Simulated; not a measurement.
How long does r²SCAN take for Rb2Hf2SnN2?

The system is a crystal of composition Rb2Hf2SnN2. A run at the r²SCAN level (7 atoms, 12×12×2 k mesh) needed 27 s, on 1 thread of an Intel Xeon 6975P-C (Granite Rapids).

Cell: 7 atoms, space group P-3m1, edges of 3.405, 3.405 and 15.888 Å, angles of 90°, 90° and 120°, 22.79 Å³ per atom. Single points with forces and stress, computed with an electronic-structure code. Settings: a 12×12×2 k mesh; no spin polarisation. Each one ran with 1 thread of an Intel Xeon 6975P-C (Granite Rapids).

Method  Basis        Gap (eV)  Pressure (GPa)  Largest force (eV/Å)  Wall time  Notes
PBE     PAW, 420 eV  none      0.0             0.002                 84 s       also bands on a path, DOS, Bader charges, populations and fields on a grid
r²SCAN  PAW, 500 eV  none      −1.6            0.103                 27 s

No ratio is drawn from the two times, since the runs differ in settings.

The r²SCAN run was launched with:
    dft run input.yaml --threads 1 --pin off --max-ram 2560MiB --backend cpu --events-out ev --progress --plain --runs-dir out

Times are wall-clock times, each measured once on a shared host, where other jobs can slow it. The times of the program are those of a development build of December 2026. The results hold for the settings shown, and need not be converged.
